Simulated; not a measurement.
The cost of calculations on C6H9NO

C6H9NO (SMILES C=CC1CC=C(O)N1) has 17 atoms, and is taken here as neutral and with spin multiplicity 1. A run at the CCSD(T)/def2-SVP level (157 basis functions) took 2.2 min, on 2 threads of an Arm Neoverse V1.

Neighbour distances include: C–O 1.35 Å, C–N 1.39 to 1.48 Å, C–C 1.34 to 1.56 Å, O–H 0.97 Å. Single points, run with an electronic-structure code. Each run used 2 threads of an Arm Neoverse V1.

Method   Basis                       Energy (hartree)  Correlation energy (hartree)  Wall time  Notes
MP2      def2-TZVPP (374 functions)  −363.26705        −1.41617                      28 s       8 frozen orbitals
CCSD(T)  def2-SVP (157 functions)    −362.69939        −1.25842                      2.2 min    8 frozen orbitals

No ratio is drawn from the two times, since the runs differ in settings.

Another geometry was used too. Neighbour distances include: C–O 1.36 Å, C–N 1.39 to 1.46 Å, C–C 1.32 to 1.55 Å, O–H 0.96 Å. Single point, computed with an electronic-structure code. Settings: def2-SVP (157 functions); no search from other starts. r²SCAN-D4 took 5.1 s on 2 threads of an Arm Neoverse V1. Result: energy −363.50439 hartree, HOMO–LUMO gap 3.78 eV.

The CCSD(T)/def2-SVP run was launched with:
    dft run input.yaml --threads 2 --pin off --max-ram 5220MiB --events-out events.jsonl --progress --plain --runs-dir runs

Each time is the wall time of a single run on a host shared with other jobs, which makes it rough. The times of the program are those of a development build of December 2026. Unless noted, its times include a search for a lower state from other starts. The results hold for the settings shown, and need not be converged.
